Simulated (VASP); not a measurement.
# The cost of calculations on Ca3

The system is a slab of composition Ca3. A run at the r²SCAN level (3 atoms, 9×9×1 k mesh) took 5.7 min in VASP, with 1 MPI rank on an Intel Xeon 6975P-C (Granite Rapids). Every run below took under ten minutes.

Starting cell: 3 atoms, edges of 3.907, 3.907 and 25.525 Å, angles of 90°. Relaxation of the atoms, computed with VASP 6.6.1. Settings: plane waves to 520 eV with PAW (Ca_sv); a 9×9×1 k mesh; no spin polarisation. PBE took 5.0 min with 1 MPI rank on an Intel Xeon. Result: no gap.

Another structure of this composition: 3 atoms, edges of 3.938, 3.938 and 20.569 Å, angles of 90°. Single point with forces and stress, run with VASP 6.6.1. Settings: plane waves to 520 eV with PAW (Ca_sv); a 9×9×1 k mesh; no spin polarisation. r²SCAN took 5.7 min with 1 MPI rank on an Intel Xeon 6975P-C (Granite Rapids). Result: no gap, largest force 0.108 eV/Å.

The time of r²SCAN includes a first step with PBE, which took 53 s. A busy host probably lengthened the run of r²SCAN.

Each step of the r²SCAN run was launched with `mpirun -np 1 vasp_std > vasp.out`.

Times are wall-clock times, each measured once on a shared host, where other jobs can slow it. The results hold for the settings shown, and need not be converged.
